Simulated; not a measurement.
# SrB2S4: results and run times by method

The system is a periodic cell of composition SrB2S4. A run at the r²SCAN level (21 atoms, 4×4×4 k mesh) needed 1.7 min, on 1 thread of an Intel Xeon Platinum 8259CL (Cascade Lake). Every run below took under five minutes.

Cell: 21 atoms, space group R-3, edges of 8.732 Å, angles of 59°, 21.93 Å³ per atom. Single points with forces, stress and field gradients, computed with an electronic-structure code. Settings: a 4×4×4 k mesh; no spin polarisation. Hardware for each run: 1 thread of an Intel Xeon Platinum 8259CL (Cascade Lake).
- PBE (plane waves to 360 eV with PAW with unfrozen cores): 2.6 min; gap 2.87 eV, pressure 1.6 GPa, largest force 0.008 eV/Å
- r²SCAN (plane waves to 500 eV with PAW; also populations): 1.7 min; gap 3.25 eV, pressure 0.7 GPa, largest force 0.161 eV/Å

No ratio is drawn from the two times, since the runs differ in settings.

The r²SCAN run was launched with `dft run input.yaml --threads 1 --pin off --max-ram 3072MiB --backend cpu --events-out ev --progress --plain --runs-dir out`.

Each time is the wall time of a single run on a shared host, where other jobs can slow it. The program was a development build of December 2026, and later builds may differ in speed. Gaps are read on the k mesh, which can miss the band edges. The results hold for the settings shown, and need not be converged.
